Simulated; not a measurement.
# The cost of calculations on Zn36O36F

The system is a supercell of composition Zn36O36F with a charge of −1 per cell. A run at the HSE06 level (73 atoms, 1×1×1 k mesh) needed 3.6 min, on 8 threads of an Intel Xeon at 2.5 GHz (Skylake/Cascade Lake).

Cell: 73 atoms, edges of 9.840, 9.840 and 10.588 Å, angles of 90°, 90° and 120°, 12.16 Å³ per atom. Single points with forces, computed with an electronic-structure code. Settings: no spin polarisation.

| Method | Basis | k mesh | Gap (eV) | Largest force (eV/Å) | Wall time | Hardware |
| --- | --- | --- | --- | --- | --- | --- |
| PBE | PAW (an earlier set), 420 eV | 1×1×1 shifted | 2.34 | 0.045 | 3.0 s | 1 × NVIDIA H100 + 4 threads, AMD EPYC 7R13 (Zen 3) |
| r²SCAN | PAW (an earlier set), 500 eV | 1×1×1 | 1.18 | 0.162 | 3.4 s | 1 × NVIDIA H100 + 4 threads, AMD EPYC 7R13 (Zen 3) |
| HSE06 | PAW (an earlier set), 420 eV | 1×1×1 | 2.49 | 0.204 | 3.6 min | 8 threads, Intel Xeon at 2.5 GHz (Skylake/Cascade Lake) |
| HSE06 | PAW (an earlier set), 420 eV | 1×1×1 | 2.49 | 0.204 | 13 s | 1 × NVIDIA H100 + 4 threads, AMD EPYC 7R13 (Zen 3) |

No ratio to PBE is drawn for r²SCAN, HSE06 (CPU) or HSE06 (GPU), since the runs differ in hardware or settings.

The HSE06 (CPU) run was launched with `dft run input.yaml --threads 8 --pin off --max-ram 19783MiB --backend cpu --events-out ev --progress --plain --runs-dir out`.

Times are wall-clock times, each measured once on a host shared with other jobs, which makes it rough. Other jobs may have used the GPU too. The times of the program are those of a development build of December 2026. Gaps lie between the cell's highest filled and lowest empty level on the k mesh. The 1×1×1 mesh is coarse, and a denser one would cost more. Results belong to these settings; their convergence is not shown here.
